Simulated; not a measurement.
# The cost of calculations on GeSi2HF

GeSi2HF (SMILES F[SiH][Ge]#[Si+]) has 5 atoms, and is taken here with a charge of +1 and with spin multiplicity 2. A run at the r²SCAN-D4/def2-SVP level (87 basis functions) needed 4.2 s, on 2 threads of an Intel Xeon at 2.7 GHz. Every run below took under ten seconds.

Neighbour distances: Ge–Si 2.40 to 2.47 Å, Si–F 1.62 Å, Si–H 1.46 Å. Single points, computed with an electronic-structure code. Settings: unrestricted. Each run used 2 threads of an Intel Xeon at 2.7 GHz.

| Method | Basis | Energy (hartree) | Wall time | Notes |
| --- | --- | --- | --- | --- |
| r²SCAN-D4 | def2-SVP (87 functions) | −2755.47821 | 4.2 s | no search from other starts |
| HF | STO-3G (42 functions) | −2721.30349 | 5.1 s |  |

No ratio is drawn from the two times, since the runs differ in settings. ⟨S²⟩ of the unrestricted determinant reaches 1.60, against 0.75 for a pure spin state.

The r²SCAN-D4/def2-SVP run was launched with `dft run input.yaml --threads 2 --pin off --max-ram 4350MiB --events-out events.jsonl --progress --plain --runs-dir runs`.

Times are wall-clock times, each measured once on a shared host, where other jobs can slow it. The times of the program are those of a development build of December 2026. Unless noted, its times include a search for a lower state from other starts. Results belong to these settings; their convergence is not shown here.
